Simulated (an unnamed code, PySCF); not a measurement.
# How long does CCSD(T) take for C4H7F?

C4H7F (SMILES C=CC(C)F) has 12 atoms, and is taken here as neutral and with spin multiplicity 1. A run at the CCSD(T)/def2-TZVPP level (253 basis functions) finished in 90 s in the unnamed code, on 4 threads of an Intel Xeon Platinum 8375C (Ice Lake).

Neighbour distances: C–F 1.39 Å, C–C 1.32 to 1.51 Å, C–H 1.08 to 1.10 Å. Single points, run with the unnamed code. Hardware for each run: 4 threads of an Intel Xeon Platinum 8375C (Ice Lake).

| Method | Basis | Energy (hartree) | Correlation energy (hartree) | HOMO–LUMO gap (eV) | Dipole (D) | Wall time | Notes |
| --- | --- | --- | --- | --- | --- | --- | --- |
| LDA | def2-TZVPP (253 functions) | −254.44202 | – | 5.57 | – | 1.0 s |  |
| BLYP-D4 | def2-TZVPP (253 functions) | −256.48589 | – | 5.59 | – | 1.6 s |  |
| B97M-V | def2-TZVPP (253 functions) | −256.52924 | – | 6.13 | – | 5.5 s |  |
| r²SCAN-D4 | def2-TZVPP (253 functions) | −256.42148 | – | 6.09 | 1.74 | 3.1 s | also forces |
| HF | aug-cc-pVDZ (178 functions) | −255.13183 | – | – | 1.97 | 2.2 s | scalar-relativistic; also forces |
| HSE06-D4 | def2-TZVPP (253 functions) | −256.26126 | – | 7.02 | – | 2.3 s |  |
| PBE0-D4 | def2-TZVPP (253 functions) | −256.27548 | – | 7.81 | – | 2.0 s |  |
| r²SCANh-D4 | def2-TZVPP (253 functions) | −256.41011 | – | 6.90 | – | 3.1 s |  |
| PBE-QIDH | def2-TZVPP (253 functions) | −256.23403 | – | – | – | 4.4 s | 5 frozen orbitals |
| MP2 | def2-QZVPP (495 functions) | −256.06383 | −0.98478 | – | – | 18 s | 5 frozen orbitals |
| RPA@PBE | def2-TZVPP (253 functions) | −256.50769 | −1.49102 | – | – | 3.8 s | 5 frozen orbitals |
| CCSD(T) | def2-TZVPP (253 functions) | −256.06288 | −0.99528 | – | – | 90 s | 5 frozen orbitals |

On like hardware and at like settings, PBE-QIDH/def2-TZVPP took about 4.4 times as long as LDA/def2-TZVPP, RPA@PBE/def2-TZVPP about 3.8 times and CCSD(T)/def2-TZVPP about 90 times. No ratio to LDA/def2-TZVPP is drawn for r²SCAN-D4/def2-TZVPP or MP2/def2-QZVPP, since the runs differ in settings.

Another geometry was used too. Neighbour distances: C–F 1.38 Å, C–C 1.33 to 1.52 Å, C–H 1.09 to 1.11 Å. NMR calculations, run with PySCF 2.14.0 (with in-house routines). Settings: pcSseg-2 (278 functions); density fitting. Each one ran with 1 thread of an Arm Neoverse V1.

| Method | Mean C shielding (ppm) | Mean H shielding (ppm) | HOMO–LUMO gap (eV) |
| --- | --- | --- | --- |
| PBE | 81.4 | 27.40 | 5.52 |
| B3LYP | 81.1 | 27.66 | 7.19 |

The CCSD(T)/def2-TZVPP run was launched with `dft run in.yaml --threads 4 --pin off --events-out ev --progress --plain --max-ram 10444MiB`.

Times are wall-clock times, each measured once on a shared host, where other jobs can slow it. The unnamed code was a development build of December 2026, and later builds may differ in speed. Unless noted, its times include a search for a lower state from other starts. Results belong to these settings; their convergence is not shown here.
